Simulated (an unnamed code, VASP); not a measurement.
# The cost of calculations on MgCd2

The system is a crystal of composition MgCd2. A relaxation of cell and atoms at the r²SCAN+rVV10 level (6 atoms, 6×8×8 k mesh) finished in 11 min in the unnamed code, on 2 threads of an AMD EPYC 7R43 (Zen 3).

Starting cell: 6 atoms, space group Amm2, edges of 4.915, 8.020 and 8.020 Å, angles of 23.3°, 90° and 90°, 20.87 Å³ per atom. Relaxation of cell and atoms, run with the unnamed code. Settings: plane waves to 500 eV with PAW; a 6×8×8 k mesh; no spin polarisation. r²SCAN+rVV10 took 11 min on 2 threads of an AMD EPYC 7R43 (Zen 3). Result: relaxed volume 20.94 Å³/atom, no gap.

The cell is the same as at the start above. Single point with forces and stress, run with VASP 6.6.1. Settings: plane waves to 600 eV with PAW (Cd, Mg); a 4×6×6 k mesh; no spin polarisation; PBEsol. Result: no gap, pressure 0.1 GPa, largest force 0.013 eV/Å.

The r²SCAN+rVV10 run was launched with `dft run input.yaml --threads 2 --pin off --max-ram 2211MiB --backend cpu --events-out ev --progress --plain --runs-dir out`.

Times are wall-clock times, each measured once on a shared host, where other jobs can slow it. The times of the unnamed code are those of a development build of December 2026. Results belong to these settings; their convergence is not shown here.
